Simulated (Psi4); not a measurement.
# How long does MP2 take for AlHSF2?

AlHSF2 has 5 atoms, and is taken here with a charge of −1 and with spin multiplicity 2. A run at the MP2/aug-cc-pVDZ level (109 basis functions) took 23 s in Psi4, on 1 thread of an AMD EPYC 7R43 (Zen 3).

Neighbour distances: Al–S 2.15 Å, Al–F 1.64 Å, S–H 1.35 Å. Single points, computed with Psi4 1.11. Settings: aug-cc-pVDZ (109 functions); unrestricted. Each run used 1 thread of an AMD EPYC 7R43 (Zen 3).

| Method | Energy (hartree) | Correlation energy (hartree) | Wall time | Notes |
| --- | --- | --- | --- | --- |
| HF | −839.12525 | – | 11 s |  |
| MP2 | −839.75340 | −0.62814 | 23 s | 12 frozen orbitals |

No cost ratio is given, since the runs differ in settings. The highest filled level lies above zero in at least one run, where the extra charge is then held only by the finite basis.

The MP2 run was launched with `psi4 -n 1 calc.in calc.out`.

Each time is the wall time of a single run on a host shared with other jobs, which makes it rough. Results belong to these settings; their convergence is not shown here.
